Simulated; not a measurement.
What PBE and CCSD(T) cost for Zn2S

Zn2S has 3 atoms, and is taken here with a charge of +1 and with spin multiplicity 4, which need not be its ground state. A run at the CCSD(T)/def2-TZVPP level (170 basis functions) took 25 s, on 4 threads of an Arm Neoverse V1, building on an earlier run. Every run below took under a minute.

Neighbour distances: Zn–S 2.41 Å. Single points, run with an electronic-structure code. Settings: unrestricted; no search from other starts; started from an earlier run. Each run used 4 threads of an Arm Neoverse V1.

Method     Basis                       Energy (hartree)  Correlation energy (hartree)  Wall time  Notes
LDA        def2-TZVP (133 functions)   −3949.51106       –                             1.1 s
PBE-D4     def2-TZVP (133 functions)   −3955.98340       –                             1.9 s
r²SCAN-D4  def2-TZVP (133 functions)   −3956.62699       –                             5.5 s
B3LYP-D4   def2-TZVP (133 functions)   −3956.81061       –                             3.3 s
PBE0-D4    def2-TZVP (133 functions)   −3956.05337       –                             3.4 s
ωB97X-V    def2-TZVP (133 functions)   −3956.27239       –                             11 s
PBE-QIDH   def2-TZVP (133 functions)   −3955.40517       –                             4.6 s      23 frozen orbitals
MP2        def2-TZVP (133 functions)   −3953.82797       −0.90527                      1.9 s      23 frozen orbitals
RPA@PBE    def2-TZVP (133 functions)   −3954.05741       −1.22374                      3.1 s      23 frozen orbitals
CCSD(T)    def2-TZVPP (170 functions)  −3953.96078       −1.03784                      25 s       23 frozen orbitals

No ratio to PBE-D4/def2-TZVP is drawn for the higher levels, because of different settings or a start from an earlier run.

The CCSD(T)/def2-TZVPP run was launched with:
    dft run in.yaml --threads 4 --pin off --events-out ev --progress --plain --max-ram 3916MiB

Times are wall-clock times, each measured once on a host shared with other jobs, which makes it rough. The program was a development build of December 2026, and later builds may differ in speed. Results belong to these settings; their convergence is not shown here.
